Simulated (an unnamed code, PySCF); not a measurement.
# How long does r²SCAN take for CH10BNSi2?

CH10BNSi2 (SMILES NB[SiH2]C[SiH3]) has 15 atoms, and is taken here as neutral and with spin multiplicity 1. A run at the r²SCAN/def2-QZVP level (611 basis functions) took 14 s in the unnamed code, on 4 threads of an Arm Neoverse V2.

Neighbour distances include: Si–C 1.89 to 1.92 Å, B–Si 1.96 Å, B–N 1.38 Å, Si–H 1.46 to 1.48 Å. NMR calculation with field gradients and fields on a grid, computed with PySCF 2.14.0 (with in-house routines). Settings: pcSseg-1 (149 functions); density fitting; PBE0. Result: mean C shielding 205.5 ppm, mean H shielding 28.21 ppm, HOMO–LUMO gap 7.22 eV.

Another geometry was used too. Neighbour distances include: Si–C 1.89 to 1.92 Å, B–Si 1.96 Å, B–N 1.38 Å, Si–H 1.47 to 1.48 Å. Single point with forces, computed with the unnamed code. Settings: def2-QZVP (611 functions). r²SCAN took 14 s on 4 threads of an Arm Neoverse V2. Result: energy −702.70525 hartree, HOMO–LUMO gap 5.47 eV, dipole 1.76 D.

The r²SCAN/def2-QZVP run was launched with `dft run input.yaml --threads 4 --pin off --max-ram 10800MiB --backend cpu --events-out ev --progress --plain --runs-dir out`.

Each time is the wall time of a single run on a host shared with other jobs, which makes it rough. The times of the unnamed code are those of a development build of December 2026. Unless noted, its times include a search for a lower state from other starts. The results hold for the settings shown, and need not be converged.
